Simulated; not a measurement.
# The cost of calculations on C6H7FO

C6H7FO (SMILES C#CC1CCOC1F) has 15 atoms, and is taken here as neutral and with spin multiplicity 1. A run at the CCSD(T)/def2-SVP level (147 basis functions) needed 1.8 min, on 2 threads of an Intel Xeon at 2.5 GHz (Skylake/Cascade Lake). Every run below took under five minutes.

Neighbour distances: C–F 1.37 Å, C–O 1.37 to 1.43 Å, C–C 1.21 to 1.53 Å, C–H 1.07 to 1.10 Å. Single points, run with an electronic-structure code. Each one ran with 2 threads of an Intel Xeon at 2.5 GHz (Skylake/Cascade Lake).

| Method | Basis | Energy (hartree) | Correlation energy (hartree) | Wall time | Notes |
| --- | --- | --- | --- | --- | --- |
| MP2 | def2-TZVPP (346 functions) | −407.11899 | −1.44372 | 40 s | 8 frozen orbitals |
| CCSD(T) | def2-SVP (147 functions) | −406.45569 | −1.25129 | 1.8 min | 8 frozen orbitals |

No ratio is drawn from the two times, since the runs differ in settings.

Another geometry was used too. Neighbour distances: C–F 1.39 Å, C–O 1.37 to 1.43 Å, C–C 1.20 to 1.54 Å, C–H 1.05 to 1.10 Å. Single point, run with an electronic-structure code. Settings: def2-SVP (147 functions); no search from other starts. r²SCAN-D4 took 6.9 s on 2 threads of an Intel Xeon at 2.5 GHz (Skylake/Cascade Lake). Result: energy −407.31369 hartree, HOMO–LUMO gap 7.06 eV.

The CCSD(T)/def2-SVP run was launched with `dft run input.yaml --threads 2 --pin off --max-ram 5220MiB --events-out events.jsonl --progress --plain --runs-dir runs`.

Each time is the wall time of a single run on a shared host, where other jobs can slow it. The program was a development build of December 2026, and later builds may differ in speed. Unless noted, its times include a search for a lower state from other starts. The results hold for the settings shown, and need not be converged.
